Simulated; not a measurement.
# CoPt2 at 4 levels of theory: results, times and hardware

CoPt2 has 3 atoms, and is taken here with a charge of +1 and with spin multiplicity 1. A run at the CCSD(T)/def2-TZVP level (125 basis functions) finished in 84 s, on 4 threads of an Arm Neoverse V2, building on an earlier run. Every run below took under five minutes.

Neighbour distances: Pt–Pt 2.48 Å, Co–Pt 2.42 Å. Single points, computed with an electronic-structure code. Settings: def2-TZVP (125 functions); core potential. Each one ran with 4 threads of an Arm Neoverse V2.

| Method | Energy (hartree) | Correlation energy (hartree) | HOMO–LUMO gap (eV) | Wall time | Notes |
| --- | --- | --- | --- | --- | --- |
| PBE-D4 | −1621.02379 | – | – | 5.5 s | no search from other starts; started from an earlier run |
| r²SCAN-D4 | −1621.21710 | – | – | 14 s | no search from other starts; started from an earlier run |
| PBE0-D4 | −1620.84177 | – | 1.83 | 42 s |  |
| CCSD(T) | −1619.21425 | −1.43217 | – | 84 s | 5 frozen orbitals; no search from other starts; started from an earlier run |

No ratio to PBE-D4 is drawn for r²SCAN-D4, PBE0-D4 or CCSD(T), because of different settings or a start from an earlier run. The T1 diagnostic reaches 0.084, so coupled cluster is less dependable here than usual.

The CCSD(T) run was launched with `dft run in.yaml --threads 4 --pin off --events-out ev --progress --plain --max-ram 3916MiB`.

Each time is the wall time of a single run on a host shared with other jobs, which makes it rough. The program was a development build of December 2026, and later builds may differ in speed. Unless noted, its times include a search for a lower state from other starts. The results hold for the settings shown, and need not be converged.
